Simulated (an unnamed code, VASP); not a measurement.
# C6H21Cl3: results and run times by method

The system is a disordered cell of composition C6H21Cl3. A relaxation of the atoms at the r²SCAN level (30 atoms, 1×1×1 k mesh) finished in 2.2 min in the unnamed code, on 1 thread of an Intel Xeon Platinum 8488C (Sapphire Rapids).

Starting cell: 30 atoms, edges of 7.785 Å, angles of 90°, 15.73 Å³ per atom. Relaxation of the atoms, computed with the unnamed code. Settings: plane waves to 500 eV with PAW; a 1×1×1 k mesh; no spin polarisation. r²SCAN took 2.2 min on 1 thread of an Intel Xeon Platinum 8488C (Sapphire Rapids). Result: gap 6.44 eV.

Another structure of this composition: 30 atoms, edges of 8.455 Å, angles of 90°, 20.15 Å³ per atom. Single point with forces and stress, run with VASP 6.6.1. Settings: plane waves to 520 eV with PAW (C, Cl, H); a 1×1×1 k mesh; no spin polarisation; PBE-D3(BJ). Result: pressure 0.5 GPa, largest force 0.251 eV/Å.

The r²SCAN run was launched with `dft run input.yaml --threads 1 --pin off --max-ram 3072MiB --backend cpu --events-out ev --progress --plain --runs-dir out`.

Each time is the wall time of a single run on a host shared with other jobs, which makes it rough. The unnamed code was a development build of December 2026, and later builds may differ in speed. Gaps lie between the cell's highest filled and lowest empty level on the k mesh. The 1×1×1 mesh is coarse, and a denser one would cost more. The results hold for the settings shown, and need not be converged.
